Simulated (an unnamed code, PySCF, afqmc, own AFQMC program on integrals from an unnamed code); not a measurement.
# How long does AFQMC/CISD take for H3O?

H3O has 4 atoms, and is taken here as neutral and with spin multiplicity 2. A run at the AFQMC/CISD/cc-pVTZ level (72 basis functions) needed 73 s in afqmc, on one NVIDIA H100 GPU and 2 threads of an AMD EPYC 7R13 (Zen 3), building on an earlier run.

Neighbour distances: O–H 0.97 to 1.21 Å, H–H 0.74 Å. The geometry need not be a minimum. Single points, computed with the unnamed code.

| Method | Basis | Energy (hartree) | Correlation energy (hartree) | Hardware | Notes |
| --- | --- | --- | --- | --- | --- |
| PBE | cc-pVDZ (29 functions) | −76.80481 | – | 1 thread, AMD EPYC 7R13 (Zen 3) | unrestricted |
| revPBE | cc-pVDZ (29 functions) | −76.87049 | – | 1 thread, AMD EPYC 7R13 (Zen 3) | unrestricted |
| r²SCAN | cc-pVDZ (29 functions) | −76.85425 | – | 1 thread, AMD EPYC 7R13 (Zen 3) | unrestricted |
| HF | cc-pVDZ (29 functions) | −76.47599 | – | 1 thread, AMD EPYC 7R13 (Zen 3) | unrestricted |
| B3LYP | cc-pVDZ (29 functions) | −76.89478 | – | 1 thread, AMD EPYC 7R13 (Zen 3) | unrestricted |
| PBE0 | cc-pVDZ (29 functions) | −76.80629 | – | 1 thread, AMD EPYC 7R13 (Zen 3) | unrestricted |
| ωB97M-V | cc-pVDZ (29 functions) | −76.84569 | – | 1 thread, AMD EPYC 7R13 (Zen 3) | unrestricted |
| B2PLYP | cc-pVDZ (29 functions) | −76.81604 | – | 1 thread, AMD EPYC 7R13 (Zen 3) | 1 frozen orbital; unrestricted |
| MP2 | def2-SVPD (47 functions) | −76.62962 | −0.21217 | 1 thread, Intel Xeon 6975P-C (Granite Rapids) | 1 frozen orbital; unrestricted |
| RPA@PBE | cc-pVDZ (29 functions) | −76.80539 | −0.34485 | 1 thread, AMD EPYC 7R13 (Zen 3) | 1 frozen orbital; unrestricted |
| SC-NEVPT2(3,3) | cc-pVDZ (29 functions) | −76.67934 | – | 1 thread, AMD EPYC 7R13 (Zen 3) | frozen core; restricted open-shell |
| CCSD(T) | cc-pVDZ (29 functions) | −76.69832 | −0.22232 | 1 thread, AMD EPYC 7R13 (Zen 3) | 1 frozen orbital; unrestricted |
| CCSD(T) | def2-QZVPP (147 functions) | −76.81953 | −0.30412 | 1 × NVIDIA H100 + 1 thread, AMD EPYC 7R13 (Zen 3) | 1 frozen orbital; unrestricted |
| CCSDT | 6-31G (15 functions) | −76.57917 | −0.14642 | 1 thread, Intel Xeon 6975P-C (Granite Rapids) | 1 frozen orbital; restricted open-shell; also forces |
| CCSDT(Q) | cc-pVDZ (29 functions) | −76.69909 | −0.22310 | 1 thread, AMD EPYC 7R13 (Zen 3) | 1 frozen orbital; unrestricted |
| CCSDTQ | cc-pVDZ (29 functions) | −76.69908 | −0.22309 | 1 × NVIDIA H100 + 2 threads, AMD EPYC 7R13 (Zen 3) | 1 frozen orbital; unrestricted |
| full CI | 6-31G (15 functions) | −76.57955 | – | 1 thread, AMD EPYC 9R45 (Zen 5) | 1 frozen orbital; restricted open-shell |

No ratio to PBE/cc-pVDZ is drawn for the higher levels, because of different hardware or settings or searches for a lower state. CCSDTQ/cc-pVDZ lies 0.76 millihartree below CCSD(T)/cc-pVDZ.

The geometry is the same as above. Single point, run with afqmc (an in-house AFQMC program). Settings: cc-pVTZ (72 functions); unrestricted; 9 correlated electrons; integrals made beforehand. AFQMC/CISD (phaseless, with the CISD trial state; statistical error 0.13 millihartree; time includes a release of the constraint) took 73 s on one NVIDIA H100 GPU and 2 threads of an AMD EPYC 7R13 (Zen 3). Result: energy −76.79172 hartree.

Another geometry was used too. Neighbour distances: O–H 0.96 Å. No bond of normal length joins H2O and H, which come within 2.63 Å. Single points, computed with PySCF 2.14.0 (with in-house routines). Settings: unrestricted.

| Method | Basis | Energy (hartree) | Correlation energy (hartree) | Dipole (D) | Hardware | Notes |
| --- | --- | --- | --- | --- | --- | --- |
| PBE-D3(BJ) | ma-def2-TZVP (53 functions) | −76.87903 | – | 2.05 | 1 thread, Arm Neoverse N1 | density fitting |
| r²SCAN-D3(BJ) | ma-def2-TZVP (53 functions) | −76.92212 | – | 2.08 | 1 thread, Arm Neoverse N1 | density fitting |
| HF | aug-cc-pVTZ (115 functions) | −76.55811 | – | 1.94 | 1 thread, Intel Xeon Platinum 8488C (Sapphire Rapids) | density fitting |
| HSE06 | ma-def2-TZVP (53 functions) | −76.88653 | – | 2.10 | 1 thread, Arm Neoverse N1 | density fitting |
| MP2 | aug-cc-pVTZ (115 functions) | −76.82804 | −0.26991 | – | 1 thread, Intel Xeon Platinum 8488C (Sapphire Rapids) | 1 frozen orbital |
| CCSD(T) | aug-cc-pVTZ (115 functions) | −76.84180 | −0.28368 | – | 1 thread, Intel Xeon Platinum 8488C (Sapphire Rapids) | 1 frozen orbital |

No ratio to PBE-D3(BJ)/ma-def2-TZVP is drawn for the higher levels, because of different hardware or settings or a very short run. MP2/aug-cc-pVTZ gives 95 % of the correlation energy of CCSD(T)/aug-cc-pVTZ.

The AFQMC/CISD/cc-pVTZ run was launched with `afqmc ham --method phaseless --trial cisd --walkers 3100 --populations 20 --least-time 60 --time-step 0.005 --steps-per-block 50 --equilibration-blocks 28 --max-blocks 4000 --target-error 0.00018 --factor-cut 1e-05 --start spin_pure --seed 1739 --release-times 0.24,0.51,0.99,1.62,2.4 --release-step 0.03 --release-every 3 --taylor-order 6`.

Each time is the wall time of a single run on a host shared with other jobs, which makes it rough. Other jobs may have used the GPU too. The unnamed code was a development build of December 2026. The results hold for the settings shown, and need not be converged.
